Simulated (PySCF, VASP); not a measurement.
# MgNH2Br: results and run times by method

The system is MgNH2Br in a periodic box. A run at the G₀W₀@PBE0 level (5 atoms, 1×1×1 k mesh) finished in PySCF, on 2 threads of an Arm Neoverse V1, building on an earlier run.

Cell: 5 atoms, edges of 13.000, 13.000 and 12.000 Å, angles of 90°. Single points, computed with PySCF 2.14.0. Settings: Gaussian basis pob-tzvp-rev2 (all-electron); a 1×1×1 k mesh; no spin polarisation; integrals read from an earlier run. Each run used 2 threads of an Arm Neoverse V1.

| Method | Gap (eV) | Correlation energy (eV/atom) | Notes |
| --- | --- | --- | --- |
| RPA@PBE | – | −4.237 | 11 frozen bands |
| G₀W₀@PBE0 | 11.39 | – | 11 frozen bands |

The 11.39 eV of G₀W₀@PBE0 is a quasiparticle gap; its starting point has 7.17 eV.

Cell: 5 atoms, edges of 13.000, 13.000 and 12.000 Å, angles of 90°. Its atoms' positions may differ from those above. Single points with forces and stress, run with VASP 6.6.1. Settings: plane waves to 520 eV with PAW (Br, H, Mg, N); a 1×1×1 k mesh; no spin polarisation. Hardware for each run: 1 MPI rank on an AMD EPYC 9R45 (Zen 5).

| Method | Gap (eV) | Largest force (eV/Å) | Wall time | Notes |
| --- | --- | --- | --- | --- |
| PBE | 3.26 | 0.352 | 93 s |  |
| r²SCAN0-D3(BJ) | 5.72 | 0.166 | 11 min | PRECFOCK = Fast |

No cost ratio is given, since the runs differ in settings. The gap is 2.46 eV wider with r²SCAN0-D3(BJ) than with PBE. The time of r²SCAN0-D3(BJ) includes a first step with PBE, which took 75 s.

The starting cell is the same as just above. Relaxation of the atoms, run with VASP 6.6.1. Settings: plane waves to 520 eV with PAW (Br, H, Mg, N); a 1×1×1 k mesh; no spin polarisation. SCAN-D3(BJ) took 37 min with 1 MPI rank on an AMD EPYC 9R45 (Zen 5). Result: gap 3.93 eV.

The G₀W₀@PBE0 run was launched with `OMP_NUM_THREADS=2 python -u run.py > log`.

Times are wall-clock times, each measured once on a shared host, where other jobs can slow it. Gaps lie between the cell's highest filled and lowest empty level on the k mesh. Results belong to these settings; their convergence is not shown here.
